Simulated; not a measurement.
Timings for CH3AlBClO: LDA, CCSD(T) and more

CH3AlBClO (SMILES [AlH2][C]1(Cl)BO1) has 8 atoms, and is taken here as neutral and with spin multiplicity 1. A run at the CCSD(T)/def2-TZVPP level (219 basis functions) needed 1.9 min, on 2 threads of an Arm Neoverse V1.

Neighbour distances include: C–Cl 1.78 Å, Al–C 1.96 Å, C–O 1.51 Å, B–O 1.33 Å. Single points, run with an electronic-structure code. Each run used 2 threads of an Arm Neoverse V1.

Method      Basis                       Energy (hartree)  Correlation energy (hartree)  HOMO–LUMO gap (eV)  Dipole (D)  Wall time  Notes
LDA         def2-TZVPP (219 functions)  −838.93446        –                             3.40                –           1.9 s
BLYP-D4     def2-TZVPP (219 functions)  −842.63551        –                             3.48                –           3.7 s
B97M-V      def2-TZVPP (219 functions)  −842.47480        –                             3.94                –           14 s
r²SCAN-D4   def2-TZVPP (219 functions)  −842.52266        –                             4.02                1.63        7.5 s      also forces
HSE06-D4    def2-TZVPP (219 functions)  −842.20867        –                             4.81                –           5.0 s
PBE0-D4     def2-TZVPP (219 functions)  −842.23000        –                             5.58                –           4.3 s
r²SCANh-D4  def2-TZVPP (219 functions)  −842.51071        –                             4.78                –           8.0 s
PBE-QIDH    def2-TZVPP (219 functions)  −842.02823        –                             –                   –           8.0 s      13 frozen orbitals
MP2         def2-QZVPP (401 functions)  −841.45916        −0.81671                      –                   –           26 s       13 frozen orbitals
RPA@PBE     def2-TZVPP (219 functions)  −841.80342        −1.24860                      –                   –           7.5 s      13 frozen orbitals
CCSD(T)     def2-TZVPP (219 functions)  −841.44503        −0.82893                      –                   –           1.9 min    13 frozen orbitals

On like hardware and at like settings, PBE-QIDH/def2-TZVPP took about 4.3 times as long as LDA/def2-TZVPP, RPA@PBE/def2-TZVPP about 4.0 times and CCSD(T)/def2-TZVPP about 61 times. No ratio to LDA/def2-TZVPP is drawn for r²SCAN-D4/def2-TZVPP or MP2/def2-QZVPP, since the runs differ in settings.

The CCSD(T)/def2-TZVPP run was launched with:
    dft run in.yaml --threads 2 --pin off --events-out ev --progress --plain --max-ram 4352MiB

Each time is the wall time of a single run on a shared host, where other jobs can slow it. The program was a development build of December 2026, and later builds may differ in speed. Unless noted, its times include a search for a lower state from other starts. Results belong to these settings; their convergence is not shown here.
